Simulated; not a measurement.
# CH2Cl at 6 levels of theory: results, times and hardware

CH2Cl has 4 atoms, and is taken here with a charge of +1 and with spin multiplicity 1. A run at the CCSD(T)/def2-TZVPP level (101 basis functions) took 1.6 s, on 2 threads of an Arm Neoverse V2.

Neighbour distances: C–Cl 1.70 Å, Cl–H 1.33 Å, C–H 1.11 Å. Single points, run with an electronic-structure code. Settings: def2-TZVPP (101 functions). Each run used 2 threads of an Arm Neoverse V2.

| Method | Energy (hartree) | Correlation energy (hartree) | HOMO–LUMO gap (eV) | Wall time | Notes |
| --- | --- | --- | --- | --- | --- |
| PBE-D4 | −498.78448 | – | – | 0.45 s |  |
| r²SCAN-D4 | −498.96387 | – | – | 1.1 s |  |
| B3LYP-D4 | −499.04076 | – | – | 0.55 s |  |
| PBE0-D4 | −498.81935 | – | 4.58 | 0.55 s |  |
| ωB97M-V | −498.97793 | – | – | 1.7 s |  |
| CCSD(T) | −498.44892 | −0.37642 | – | 1.6 s | 6 frozen orbitals |

On like hardware and at like settings, ωB97M-V took about 1.6 times as long as r²SCAN-D4, and CCSD(T) about 1.6 times. No ratio to r²SCAN-D4 is drawn for B3LYP-D4 or PBE0-D4, because of a very short run.

The CCSD(T) run was launched with `dft run in.yaml --threads 2 --pin off --events-out ev --progress --plain --max-ram 4352MiB`.

Each time is the wall time of a single run on a shared host, where other jobs can slow it. The times of the program are those of a development build of December 2026. Unless noted, its times include a search for a lower state from other starts. Results belong to these settings; their convergence is not shown here.
